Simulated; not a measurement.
# C7H8S at 3 levels of theory: results, times and hardware

C7H8S (SMILES C=CC1=C(S)CC=C1) has 16 atoms, and is taken here as neutral and with spin multiplicity 1. A run at the CCSD(T)/def2-SVP level (156 basis functions) took 2.4 min, on 2 threads of an Intel Xeon at 2.5 GHz (Skylake/Cascade Lake). Every run below took under five minutes.

Neighbour distances: C–S 1.76 Å, C–C 1.35 to 1.51 Å, S–H 1.36 Å, C–H 1.10 to 1.11 Å. Single points, computed with an electronic-structure code. Each run used 2 threads of an Intel Xeon at 2.5 GHz (Skylake/Cascade Lake).

| Method | Basis | Energy (hartree) | Correlation energy (hartree) | Wall time | Notes |
| --- | --- | --- | --- | --- | --- |
| MP2 | def2-TZVPP (371 functions) | −668.61190 | −1.30022 | 70 s | 12 frozen orbitals |
| CCSD(T) | def2-SVP (156 functions) | −668.05601 | −1.17573 | 2.4 min | 12 frozen orbitals |

No cost ratio is given, since the runs differ in settings.

Another geometry was used too. Neighbour distances: C–S 1.75 Å, C–C 1.33 to 1.50 Å, S–H 1.33 Å, C–H 1.07 to 1.09 Å. Single point, run with an electronic-structure code. Settings: def2-SVP (156 functions); no search from other starts. r²SCAN-D4 took 8.1 s on 2 threads of an Intel Xeon at 2.5 GHz (Skylake/Cascade Lake). Result: energy −669.18747 hartree, HOMO–LUMO gap 3.14 eV.

The CCSD(T)/def2-SVP run was launched with `dft run input.yaml --threads 2 --pin off --max-ram 5220MiB --events-out events.jsonl --progress --plain --runs-dir runs`.

Times are wall-clock times, each measured once on a host shared with other jobs, which makes it rough. The program was a development build of December 2026, and later builds may differ in speed. Unless noted, its times include a search for a lower state from other starts. Results belong to these settings; their convergence is not shown here.
